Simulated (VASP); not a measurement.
# What PBE and HSE06 cost for AlAs

The system is a crystal of composition AlAs. A run at the HSE06 level (4 atoms, 5×4×5 k mesh) finished in 11 min in VASP, with 4 MPI ranks on an Intel Xeon 6975P-C (Granite Rapids).

Cell: 4 atoms, space group Imm2, edges of 4.013, 5.676 and 4.152 Å, angles of 90°, 23.64 Å³ per atom. Single points with forces, stress and bands on a path, computed with VASP 6.6.1. Settings: plane waves to 520 eV with PAW (Al, As); no spin polarisation. Hardware for each run: 4 MPI ranks on an Intel Xeon 6975P-C (Granite Rapids).
- PBE (8×6×8 mesh): 24 s; gap 1.37 eV, pressure −0.2 GPa, largest force 0.237 eV/Å
- HSE06 (5×4×5 mesh): 11 min; gap 2.03 eV, pressure −2.3 GPa, largest force 0.223 eV/Å
- PBE0 (5×3×5 mesh): 7.2 min; gap 2.66 eV, pressure −2.5 GPa, largest force 0.224 eV/Å

No ratio to PBE is drawn for HSE06 or PBE0, since the runs differ in settings. The times of HSE06 and PBE0 include a first step with PBE, which took 4.2 s and 3.4 s.

Each step of the HSE06 run was launched with `mpirun -np 4 vasp_std > vasp.out`.

Times are wall-clock times, each measured once on a shared host, where other jobs can slow it. Gaps are read on the k mesh, which can miss the band edges. The results hold for the settings shown, and need not be converged.
